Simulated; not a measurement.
What HF and r²SCAN cost for CH4AgAl

CH4AgAl has 7 atoms, and is taken here as neutral and with spin multiplicity 1. A run at the r²SCAN-D4/def2-SVP level (83 basis functions) finished in 2.2 s, on 1 thread of an Arm Neoverse V2.

Neighbour distances: Ag–Al 2.55 Å, Al–C 1.89 Å, C–H 1.11 Å. No bond of normal length joins CH2AgAl, H and H, which come within 0.79 Å. Single points, run with an electronic-structure code. Each run used 1 thread of an Arm Neoverse V2.

Method     Basis                    Energy (hartree)  Wall time  Notes
r²SCAN-D4  def2-SVP (83 functions)  −429.67664        2.2 s      no search from other starts; core potential
HF         STO-3G (45 functions)    −5425.03305       1.6 s

No ratio is drawn from the two times, since the runs differ in settings.

The r²SCAN-D4/def2-SVP run was launched with:
    dft run input.yaml --threads 1 --pin off --max-ram 2610MiB --events-out events.jsonl --progress --plain --runs-dir runs

Times are wall-clock times, each measured once on a host shared with other jobs, which makes it rough. The program was a development build of December 2026, and later builds may differ in speed. Unless noted, its times include a search for a lower state from other starts. Results belong to these settings; their convergence is not shown here.
